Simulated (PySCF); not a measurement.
C4H12GeOSi: results and run times by method

C4H12GeOSi (SMILES [SiH3][O][GeH2][CH]1CCC1) has 19 atoms, and is taken here as neutral and with spin multiplicity 1. An NMR calculation at the PBE0/pcSseg-1 level (210 basis functions) finished in 70 s in PySCF, on 1 thread of an Arm Neoverse N1.

Neighbour distances include: Ge–O 1.79 Å, Ge–C 1.94 Å, Si–O 1.65 Å, C–C 1.54 to 1.55 Å. NMR calculations, run with PySCF 2.14.0 (with in-house routines). Settings: pcSseg-1 (210 functions); density fitting. Hardware for each run: 1 thread of an Arm Neoverse N1.

Method  Mean C shielding (ppm)  Mean H shielding (ppm)  HOMO–LUMO gap (eV)  Wall time  Notes
KT2     154.6                   27.68                   5.77                87 s
PBE0    159.7                   27.93                   7.93                70 s       continuum solvent, water

No ratio is drawn from the two times, since the runs differ in settings.

Each time is the wall time of a single run on a shared host, where other jobs can slow it. The results hold for the settings shown, and need not be converged.
